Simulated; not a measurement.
# How long does r²SCAN take for Tl2PbF6?

The system is a crystal of composition Tl2PbF6. A run at the r²SCAN level (9 atoms, 6×6×6 k mesh) took 9.1 s, on 2 threads of an Intel Xeon Platinum 8488C (Sapphire Rapids). Every run below took under ten seconds.

Cell: 9 atoms, space group Fm-3m, edges of 6.182 Å, angles of 60°, 18.56 Å³ per atom. Single points with forces, stress and bands on a path, computed with an electronic-structure code. Settings: a 6×6×6 k mesh; no spin polarisation. Each run used 2 threads of an Intel Xeon Platinum 8488C (Sapphire Rapids).

| Method | Basis | Gap (eV) | Pressure (GPa) | Largest force (eV/Å) | Wall time |
| --- | --- | --- | --- | --- | --- |
| PBE | PAW, 420 eV | 3.37 | 3.5 | 0.401 | 4.5 s |
| r²SCAN | PAW, 500 eV | 3.74 | 0.0 | 0.001 | 9.1 s |

No ratio is drawn from the two times, since the runs differ in settings.

The r²SCAN run was launched with `dft run input.yaml --threads 2 --pin off --max-ram 3686MiB --backend cpu --events-out ev --progress --plain --runs-dir out`.

Each time is the wall time of a single run on a shared host, where other jobs can slow it. The times of the program are those of a development build of December 2026. Gaps are read on the k mesh, which can miss the band edges. The results hold for the settings shown, and need not be converged.
